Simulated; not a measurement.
# How long does PBE0 take for C3H4O4?

C3H4O4 (SMILES O=C(O)CC(=O)O) has 11 atoms, and is taken here as neutral and with spin multiplicity 1. A geometry optimisation at the PBE0-D4/def2-TZVPP level (273 basis functions) took 3.7 min, on 4 threads of an Arm Neoverse V1. Every run below took under five minutes.

Neighbour distances at the start: C–O 1.21 to 1.35 Å, C–C 1.52 Å, O–H 0.98 Å, C–H 1.11 Å. Geometry optimisations, computed with an electronic-structure code. Each one ran with 4 threads of an Arm Neoverse V1.
- PBE-D4 (def2-SVP, 118 functions): 15 s; energy −416.90950 hartree, dipole 1.98 D
- HF (6-31G*, 113 functions): 30 s; energy −415.42109 hartree, dipole 2.56 D
- PBE0-D4 (def2-TZVPP, 273 functions): 3.7 min; energy −417.39303 hartree, dipole 2.45 D

No ratio to PBE-D4/def2-SVP is drawn for PBE0-D4/def2-TZVPP, since the runs differ in settings.

The PBE0-D4/def2-TZVPP run was launched with `dft run input.yaml --threads 4 --pin off --max-ram 10240MiB --backend cpu --events-out ev --progress --plain --runs-dir out`.

Each time is the wall time of a single run on a host shared with other jobs, which makes it rough. The times of the program are those of a development build of December 2026. Unless noted, its times include a search for a lower state from other starts. The results hold for the settings shown, and need not be converged.
